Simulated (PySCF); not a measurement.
# How long does PBE0 take for C3H11NOSi3?

C3H11NOSi3 (SMILES CC[SiH](O[SiH3])[SiH2]C#N) has 19 atoms, and is taken here as neutral and with spin multiplicity 1. An NMR calculation at the PBE0/pcSseg-1 level (212 basis functions) finished in 42 s in PySCF, on 1 thread of an Arm Neoverse V2. Every run below took under a minute.

Neighbour distances include: Si–Si 2.36 Å, Si–O 1.66 Å, Si–C 1.86 to 1.88 Å, C–N 1.16 Å. NMR calculations, run with PySCF 2.14.0 (with in-house routines). Settings: pcSseg-1 (212 functions); density fitting. Each one ran with 1 thread of an Arm Neoverse V2.

| Method | Mean C shielding (ppm) | Mean H shielding (ppm) | HOMO–LUMO gap (eV) | Wall time | Notes |
| --- | --- | --- | --- | --- | --- |
| PBE0 | 136.3 | 28.10 | 7.25 | 42 s | also field gradients |
| WP04 | 123.9 | 28.83 | 6.65 | 35 s |  |

No cost ratio is given, since the runs differ in settings.

Each time is the wall time of a single run on a shared host, where other jobs can slow it. Results belong to these settings; their convergence is not shown here.
